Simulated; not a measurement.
# How long does CCSD(T) take for C2H9InOSi?

C2H9InOSi (SMILES C[CH2][InH][O][SiH3]) has 14 atoms, and is taken here as neutral and with spin multiplicity 1. A run at the CCSD(T)/def2-TZVPP level (311 basis functions) needed 13 s, on one NVIDIA H100 GPU and 2 threads of an AMD EPYC 7R13 (Zen 3).

Neighbour distances include: In–O 2.00 Å, In–C 2.15 Å, Si–O 1.62 Å, C–C 1.52 Å. Single points, run with an electronic-structure code. Settings: core potential. Hardware for each run: one NVIDIA H100 GPU and 2 threads of an AMD EPYC 7R13 (Zen 3).

| Method | Basis | Energy (hartree) | Correlation energy (hartree) | HOMO–LUMO gap (eV) | Dipole (D) | Wall time | Notes |
| --- | --- | --- | --- | --- | --- | --- | --- |
| BLYP-D4 | def2-TZVPP (311 functions) | −636.49764 | – | 3.95 | – | 3.1 s |  |
| revPBE-D4 | def2-TZVPP (311 functions) | −636.55418 | – | 4.09 | – | 3.9 s |  |
| B97M-V | def2-TZVPP (311 functions) | −636.50174 | – | 4.37 | – | 6.0 s |  |
| r²SCAN-D4 | def2-TZVPP (311 functions) | −636.54922 | – | 4.58 | 3.41 | 6.0 s | also forces |
| CAM-B3LYP-D4 | def2-TZVPP (311 functions) | −636.51512 | – | 8.10 | – | 6.5 s |  |
| HSE06-D4 | def2-TZVPP (311 functions) | −636.27349 | – | 5.25 | – | 6.5 s |  |
| PBE0-D4 | def2-TZVPP (311 functions) | −636.29110 | – | 6.00 | – | 3.4 s |  |
| PBE-QIDH | def2-TZVPP (311 functions) | −635.97703 | – | – | – | 6.5 s | 12 frozen orbitals |
| MP2 | def2-QZVPP (593 functions) | −635.37280 | −1.25436 | – | – | 8.5 s | 12 frozen orbitals |
| RPA@PBE | def2-TZVPP (311 functions) | −635.67296 | −1.64846 | – | – | 9.0 s | 12 frozen orbitals |
| CCSD(T) | def2-TZVPP (311 functions) | −635.19405 | −1.09454 | – | – | 13 s | 12 frozen orbitals |

No ratio to BLYP-D4/def2-TZVPP is drawn for the higher levels, because of different settings or a GPU on a shared host.

The CCSD(T)/def2-TZVPP run was launched with `dft run in.yaml --threads 2 --pin off --events-out ev --progress --plain --max-ram 32768MiB --backend cuda --devices 0, --max-vram 18GiB`.

Each time is the wall time of a single run on a host shared with other jobs, which makes it rough. Other jobs may have used the GPU too. The times of the program are those of a development build of December 2026. Unless noted, its times include a search for a lower state from other starts. The results hold for the settings shown, and need not be converged.
